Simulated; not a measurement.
# Timings for Mg3O3: LDA, CCSD(T) and more

Mg3O3 has 6 atoms, and is taken here with a charge of +1 and with spin multiplicity 2. A run at the CCSD(T)/def2-SVP level (96 basis functions) finished in 35 s, on 4 threads of an AMD EPYC 7B13 (Zen 3), building on an earlier run. Every run below took under a minute.

Neighbour distances: Mg–Mg 2.59 Å, Mg–O 1.83 to 2.12 Å, O–O 1.57 Å. Single points, computed with an electronic-structure code. Settings: unrestricted; no search from other starts; started from an earlier run. Hardware for each run: 4 threads of an AMD EPYC 7B13 (Zen 3).

| Method | Basis | Energy (hartree) | Correlation energy (hartree) | Wall time | Notes |
| --- | --- | --- | --- | --- | --- |
| LDA | def2-TZVP (189 functions) | −821.41040 | – | 1.6 s |  |
| BLYP-D4 | def2-TZVP (189 functions) | −825.84425 | – | 2.9 s |  |
| B97M-V | def2-TZVP (189 functions) | −825.61936 | – | 11 s |  |
| r²SCAN-D4 | def2-TZVP (189 functions) | −825.64860 | – | 6.0 s |  |
| PBE0-D4 | def2-TZVP (189 functions) | −825.26407 | – | 4.6 s |  |
| MP2 | def2-TZVP (189 functions) | −824.60070 | −1.26449 | 5.0 s | 6 frozen orbitals |
| CCSD(T) | def2-SVP (96 functions) | −823.51840 | −0.67523 | 35 s | 6 frozen orbitals |

No ratio to LDA/def2-TZVP is drawn for the higher levels, because of different settings or a start from an earlier run. ⟨S²⟩ of the unrestricted determinant reaches 0.98, against 0.75 for a pure spin state.

The CCSD(T)/def2-SVP run was launched with `dft run in.yaml --threads 4 --pin off --events-out ev --progress --plain --max-ram 4787MiB`.

Each time is the wall time of a single run on a host shared with other jobs, which makes it rough. The program was a development build of December 2026, and later builds may differ in speed. Results belong to these settings; their convergence is not shown here.
